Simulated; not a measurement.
Timings for CH4AlBrCl2: PBE, CCSD(T) and more

CH4AlBrCl2 has 9 atoms, and is taken here as neutral and with spin multiplicity 1. A run at the CCSD(T)/def2-TZVPP level (261 basis functions) took 2.3 min, on 8 threads of an Arm Neoverse V1.

Neighbour distances include: Al–Br 2.58 Å, Al–Cl 2.09 Å, Al–C 2.01 Å, Br–H 1.57 Å. The geometry comes from a search for a transition state. Single points, computed with an electronic-structure code. Hardware for each run: 8 threads of an Arm Neoverse V1.

Method     Basis                       Energy (hartree)  Correlation energy (hartree)  HOMO–LUMO gap (eV)  Wall time  Notes
BLYP-D4    def2-TZVPP (261 functions)  −3777.70987       –                             –                   1.4 s
PBE-D4     def2-TZVPP (261 functions)  −3776.75158       –                             –                   1.5 s
B97M-V     def2-TZVPP (261 functions)  −3776.94397       –                             –                   7.5 s
r²SCAN-D4  def2-TZVPP (261 functions)  −3777.58287       –                             –                   3.2 s
HF         STO-3G (54 functions)       −3732.72426       –                             –                   0.15 s
B3LYP-D4   def2-TZVPP (261 functions)  −3777.79639       –                             –                   2.3 s
PBE0-D4    def2-TZVPP (261 functions)  −3776.94494       –                             8.01                2.8 s
ωB97M-V    def2-TZVPP (261 functions)  −3777.46773       –                             –                   7.0 s
B2PLYP     def2-TZVPP (261 functions)  −3776.89886       –                             –                   4.1 s      25 frozen orbitals
MP2        def2-QZVPP (476 functions)  −3775.11749       −1.31864                      –                   15 s       25 frozen orbitals
RPA@PBE    def2-TZVPP (261 functions)  −3775.16667       −1.51381                      –                   3.3 s      25 frozen orbitals
CCSD(T)    def2-TZVPP (261 functions)  −3774.74770       −1.03263                      –                   2.3 min    25 frozen orbitals

At the same numerical settings on the same kind of machine, B2PLYP/def2-TZVPP took about 2.7 times as long as PBE-D4/def2-TZVPP, RPA@PBE/def2-TZVPP about 2.2 times and CCSD(T)/def2-TZVPP about 93 times. No ratio to PBE-D4/def2-TZVPP is drawn for MP2/def2-QZVPP, since the runs differ in settings.

The CCSD(T)/def2-TZVPP run was launched with:
    dft run in.yaml --threads 8 --pin off --events-out ev --progress --plain --max-ram 19148MiB

Times are wall-clock times, each measured once on a host shared with other jobs, which makes it rough. The times of the program are those of a development build of December 2026. Unless noted, its times include a search for a lower state from other starts. The results hold for the settings shown, and need not be converged.
